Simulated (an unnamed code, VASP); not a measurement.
How long does HSE06 take for Ga10Al6N16?

The system is an interface cell of composition Ga10Al6N16. A run at the HSE06 level (32 atoms, 3×4×1 k mesh) finished in 22 s in the unnamed code, on one NVIDIA H100 GPU and 4 threads of an AMD EPYC 7R13 (Zen 3).

Cell: 32 atoms, edges of 5.073, 3.114 and 22.029 Å, angles of 90°. Single points with forces, populations and analysis of states, run with the unnamed code. Settings: a 3×4×1 k mesh; no spin polarisation. Hardware for each run: one NVIDIA H100 GPU and 4 threads of an AMD EPYC 7R13 (Zen 3).

Method  Basis        Gap (eV)  Largest force (eV/Å)  Wall time
r²SCAN  PAW, 500 eV  2.85      0.081                 3.4 s
HSE06   PAW, 420 eV  3.71      0.065                 22 s

No ratio is drawn from the two times, since the runs differ in settings.

The cell is the same as above. Single points with forces and stress, run with VASP 6.6.1. Settings: no spin polarisation. Each run used 1 MPI rank on an Intel Xeon.

Method  Basis                      k mesh  Gap (eV)  Largest force (eV/Å)  Notes
PBEsol  PAW (Al, Ga_d, N), 520 eV  4×6×1   2.36      0.014                 also fields on a grid
r²SCAN  PAW (Al, Ga_d, N), 580 eV  3×4×1   2.84      0.161

The HSE06 run was launched with:
    dft run in.yaml --threads 4 --pin off --max-ram 42750MiB --runs-dir r --events-out ev --progress --plain --backend cuda --devices 0, --max-vram 37GiB

Times are wall-clock times, each measured once on a host shared with other jobs, which makes it rough. Other jobs may have used the GPU too. The unnamed code was a development build of December 2026, and later builds may differ in speed. Gaps lie between the cell's highest filled and lowest empty level on the k mesh. The results hold for the settings shown, and need not be converged.
